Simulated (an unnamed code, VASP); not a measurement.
# GaAl3Sb4 at 4 levels of theory: results, times and hardware

The system is a crystal of composition GaAl3Sb4. A run at the HSE06 level (8 atoms, 4×2×2 k mesh) finished in 1.9 min in the unnamed code, on 4 threads of an Arm Neoverse V2.

Cell: 8 atoms, space group Amm2, edges of 4.364, 7.549 and 7.549 Å, angles of 70.6°, 90° and 90°, 29.32 Å³ per atom. Single points with forces, stress and bands on a path, run with the unnamed code. Settings: no spin polarisation. Hardware for each run: 4 threads of an Arm Neoverse V2.

| Method | Basis | k mesh | Gap (eV) | Pressure (GPa) | Largest force (eV/Å) | Wall time |
| --- | --- | --- | --- | --- | --- | --- |
| PBE | PAW, 420 eV | 6×4×4 | 0.52 | 1.4 | 0.060 | 20 s |
| r²SCAN | PAW, 500 eV | 6×4×4 | 0.84 | 0.0 | 0.001 | 18 s |
| HSE06 | PAW, 420 eV | 4×2×2 | 1.18 | −0.1 | 0.087 | 1.9 min |
| PBE0 | PAW, 420 eV | 4×2×2 | 1.81 | −0.3 | 0.075 | 1.8 min |

No ratio to PBE is drawn for r²SCAN, HSE06 or PBE0, since the runs differ in settings.

Starting cell: 8 atoms, space group Amm2, edges of 4.403, 7.613 and 7.613 Å, angles of 70.6°, 90° and 90°, 30.09 Å³ per atom. Relaxation of cell and atoms, run with VASP 6.6.1. Settings: plane waves to 550 eV with PAW (Al, Ga_d, Sb); a 6×4×4 k mesh; no spin polarisation. Result: relaxed volume 29.39 Å³/atom, gap 0.82 eV.

The HSE06 run was launched with `dft run input.yaml --threads 4 --pin off --max-ram 6451MiB --backend cpu --events-out ev --progress --plain --runs-dir out`.

Each time is the wall time of a single run on a shared host, where other jobs can slow it. The unnamed code was a development build of December 2026, and later builds may differ in speed. Gaps are read on the k mesh, which can miss the band edges. Results belong to these settings; their convergence is not shown here.
